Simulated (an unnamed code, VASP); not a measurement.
# The cost of calculations on CsPF6

The system is a crystal of composition CsPF6. A relaxation of cell and atoms at the r²SCAN+rVV10 level (8 atoms, 4×4×4 k mesh) took 60 min in VASP, with 1 MPI rank on an AMD EPYC 7R13 (Zen 3).

Starting cell: 8 atoms, space group Fm-3m, edges of 6.512 Å, angles of 60°, 24.41 Å³ per atom. Relaxation of cell and atoms, run with VASP 6.6.1. Settings: plane waves to 660 eV with PAW (Cs_sv, F, P); a 4×4×4 k mesh; no spin polarisation. r²SCAN+rVV10 took 60 min with 1 MPI rank on an AMD EPYC 7R13 (Zen 3). Result: relaxed volume 23.64 Å³/atom, gap 8.00 eV.

The time of r²SCAN+rVV10 includes a first relaxation with PBE, which took 6.9 min. A busy host probably lengthened the run of r²SCAN+rVV10.

Starting cell: 8 atoms, edges of 6.538, 6.453 and 6.530 Å, angles of 60.5°, 60.2° and 59.2°, 24.31 Å³ per atom. Relaxation of cell and atoms, computed with the unnamed code. Settings: plane waves to 420 eV with PAW; a 4×4×4 k mesh; no spin polarisation; PBEsol. Result: relaxed volume 17.81 Å³/atom, gap 7.40 eV.

Each step of the r²SCAN+rVV10 run was launched with `mpirun -np 1 vasp_std > vasp.out`.

Each time is the wall time of a single run on a host shared with other jobs, which makes it rough. Gaps are read on the k mesh, which can miss the band edges. The results hold for the settings shown, and need not be converged.
